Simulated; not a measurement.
Timings for AlBH2OF: PBE, CCSD(T) and more

AlBH2OF has 6 atoms, and is taken here as neutral and with spin multiplicity 2. A run at the CCSD(T)/def2-SVP level (70 basis functions) finished in 8.7 s, on 1 thread of an Arm Neoverse V1. Every run below took under a minute.

Neighbour distances include: Al–B 2.16 Å, B–F 1.34 Å, B–O 1.36 Å, Al–H 1.61 Å. Single points, run with an electronic-structure code. Settings: def2-SVP (70 functions); unrestricted. Hardware for each run: 1 thread of an Arm Neoverse V1.

Method   Energy (hartree)  Correlation energy (hartree)  Wall time  Notes
PBE      −443.00741        –                             2.2 s
SVWN5    −440.85618        –                             1.1 s
r²SCAN   −443.23518        –                             5.7 s
HF       −441.89092        –                             0.87 s
B3LYP    −443.38453        –                             3.3 s
PBE0-D4  −443.03835        –                             3.6 s
ωB97M-V  −443.27853        –                             19 s
B2PLYP   −443.07058        –                             4.8 s      8 frozen orbitals
MP2      −442.38402        −0.49310                      0.77 s     8 frozen orbitals
RPA@PBE  −442.63756        −0.78726                      3.6 s      8 frozen orbitals
CCSD(T)  −442.42140        −0.53048                      8.7 s      8 frozen orbitals

No ratio to PBE is drawn for the higher levels, because of different settings or searches for a lower state. MP2 gives 93 % of the correlation energy of CCSD(T).

The CCSD(T) run was launched with:
    dft run in.yaml --threads 1 --pin off --max-ram 3480MiB --events-out events.jsonl --progress --plain --runs-dir runs

Each time is the wall time of a single run on a host shared with other jobs, which makes it rough. The times of the program are those of a development build of December 2026. Unless noted, its times include a search for a lower state from other starts. Results belong to these settings; their convergence is not shown here.
